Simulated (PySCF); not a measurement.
# The cost of calculations on IrH12O6

IrH12O6 has 19 atoms, and is taken here with a charge of +3 and with spin multiplicity 1. A run at the B3LYP level (176 basis functions) finished in 10 s in PySCF, on 4 threads of an Arm Neoverse V2, building on an earlier run. Every run below took under a minute.

Neighbour distances: Ir–O 2.07 to 2.09 Å, O–H 0.99 Å. Single points with forces, computed with PySCF 2.14.0. Settings: Ir def2-SVP with ECP60, O def2-SVP, H def2-SVP (176 functions); density fitting; started from an earlier run. Each one ran with 4 threads of an Arm Neoverse V2.

| Method | Energy (hartree) | HOMO–LUMO gap (eV) | Wall time |
| --- | --- | --- | --- |
| PBE | −561.02103 | 3.02 | 9.5 s |
| HF | −558.25385 | 15.92 | 4.6 s |
| B3LYP | −561.50036 | 5.48 | 10 s |
| CAM-B3LYP | −561.26875 | 8.84 | 13 s |

No ratio to PBE is drawn for B3LYP or CAM-B3LYP, because of a start from an earlier run.

The B3LYP run was launched with `OMP_NUM_THREADS=4 python run.py`.

Each time is the wall time of a single run on a shared host, where other jobs can slow it. The results hold for the settings shown, and need not be converged.
